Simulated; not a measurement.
# CH6BClS: results and run times by method

CH6BClS has 10 atoms, and is taken here as neutral and with spin multiplicity 1. A geometry optimisation at the BHLYP/6-31G* level (80 basis functions) needed 68 s, on 1 thread of an Arm Neoverse V2. Every run below took under five minutes.

Neighbour distances at the start include: B–Cl 1.83 Å, B–C 1.55 Å, S–H 1.33 to 1.37 Å, C–H 1.09 Å. No bond of normal length joins CH4BCl and H2S, which come within 2.58 Å. Geometry optimisation, computed with an electronic-structure code. Settings: 6-31G* (80 functions). BHLYP took 68 s on 1 thread of an Arm Neoverse V2. Result: energy −924.90734 hartree, dipole 0.88 D.

Neighbour distances at the start include: B–Cl 1.84 Å, B–C 1.56 Å, S–H 1.36 to 1.38 Å, C–H 1.10 to 1.11 Å. No bond of normal length joins CH4BCl and H2S, which come within 2.58 Å. Geometry optimisation, run with an electronic-structure code. Settings: 6-31G* (80 functions). PBE-D4 took 39 s on 1 thread of an Arm Neoverse V2. Result: energy −924.48792 hartree, dipole 3.81 D.

The BHLYP run was launched with `dft run input.yaml --threads 1 --pin off --max-ram 2048MiB --backend cpu --events-out ev --progress --plain --runs-dir out`.

Each time is the wall time of a single run on a host shared with other jobs, which makes it rough. The times of the program are those of a development build of December 2026. Unless noted, its times include a search for a lower state from other starts. Results belong to these settings; their convergence is not shown here.
